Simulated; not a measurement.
# Mn3Ge at 2 levels of theory: results, times and hardware

The system is a crystal of composition Mn3Ge. A relaxation of cell and atoms at the r²SCAN level (4 atoms, 14×14×14 k mesh) took 3.4 min, on 1 thread of an Arm Neoverse V2. Every run below took under five minutes.

Starting cell: 4 atoms, space group Fm-3m, edges of 4.076 Å, angles of 60°, 11.97 Å³ per atom. Relaxations of cell and atoms, computed with an electronic-structure code. Further output: populations. Settings: a 14×14×14 k mesh; spin-polarised. Each one ran with 1 thread of an Arm Neoverse V2.
- PBE-D3(BJ) (plane waves to 420 eV with PAW): 2.2 min; relaxed volume 11.56 Å³/atom, no gap, net moment 1.02 μB
- r²SCAN (plane waves to 500 eV with PAW): 3.4 min; relaxed volume 11.96 Å³/atom, no gap, net moment 1.00 μB

No ratio is drawn from the two times, since the runs differ in settings.

The r²SCAN run was launched with `dft run input.yaml --threads 1 --pin off --max-ram 2560MiB --backend cpu --events-out ev --progress --plain --runs-dir out`.

Each time is the wall time of a single run on a shared host, where other jobs can slow it. The program was a development build of December 2026, and later builds may differ in speed. With spin, its times can include a search for a lower state. Some runs may not have reached the lowest state. The results hold for the settings shown, and need not be converged.
